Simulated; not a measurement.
Timings for Ba2VN3: PBE and r²SCAN

The system is a crystal of composition Ba2VN3. A run at the r²SCAN level (6 atoms, 12×12×4 k mesh) needed 2.2 min, on 1 thread of an Intel Xeon Platinum 8259CL (Cascade Lake). Every run below took under five minutes.

Cell: 6 atoms, space group P-3m1, edges of 3.381, 3.381 and 9.725 Å, angles of 90°, 90° and 120°, 16.05 Å³ per atom. Single points with forces, stress and populations, run with an electronic-structure code. Settings: a 12×12×4 k mesh; spin-polarised. Each one ran with 1 thread of an Intel Xeon Platinum 8259CL (Cascade Lake).

Method  Basis        Gap (eV)  Pressure (GPa)  Largest force (eV/Å)  Wall time  Notes
PBE     PAW, 420 eV  none      0.0             0.001                 2.9 min    also bands on a path, DOS, Bader charges and fields on a grid
r²SCAN  PAW, 500 eV  none      −0.7            0.017                 2.2 min

No cost ratio is given, since the runs differ in settings.

The r²SCAN run was launched with:
    dft run input.yaml --threads 1 --pin off --max-ram 2560MiB --backend cpu --events-out ev --progress --plain --runs-dir out

Each time is the wall time of a single run on a shared host, where other jobs can slow it. The program was a development build of December 2026, and later builds may differ in speed. With spin, its times can include a search for a lower state. Some runs may not have reached the lowest state. Results belong to these settings; their convergence is not shown here.
